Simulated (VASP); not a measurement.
# NpSi: results and run times by method

The system is a periodic cell of composition NpSi. A run at the r²SCAN level (2 atoms, 10×10×10 k mesh) finished in 9.3 min in VASP, with 1 MPI rank on an Intel Xeon Platinum 8375C (Ice Lake). Every run below took under ten minutes.

Cell: 2 atoms, edges of 3.984, 3.984 and 4.004 Å, angles of 59.8°, 59.8° and 59.7°, 22.35 Å³ per atom. Single point with forces, stress and populations, run with VASP 6.6.1. Settings: plane waves to 500 eV with PAW (Np, Si); a 10×10×10 k mesh; spin-polarised. PBEsol took 7.7 min with 1 MPI rank on an AMD EPYC 7R13 (Zen 3). Result: no gap, pressure −0.5 GPa, net moment 3.17 μB.

A busy host probably lengthened the run of PBEsol.

Another cell: 2 atoms, space group Fm-3m, edges of 4.208 Å, angles of 60°, 26.34 Å³ per atom. Single point with populations, run with VASP 6.6.1. Settings: plane waves to 800 eV with PAW (Np, Si); a 10×10×10 k mesh; spin-polarised. r²SCAN took 9.3 min with 1 MPI rank on an Intel Xeon Platinum 8375C (Ice Lake). Result: no gap, pressure −4.4 GPa, net moment 3.16 μB.

The time of r²SCAN includes a first step with PBE, which took 2.6 min.

Each step of the r²SCAN run was launched with `mpirun -np 1 vasp_std > vasp.out`.

Times are wall-clock times, each measured once on a shared host, where other jobs can slow it. Some runs may not have reached the lowest state. The results hold for the settings shown, and need not be converged.
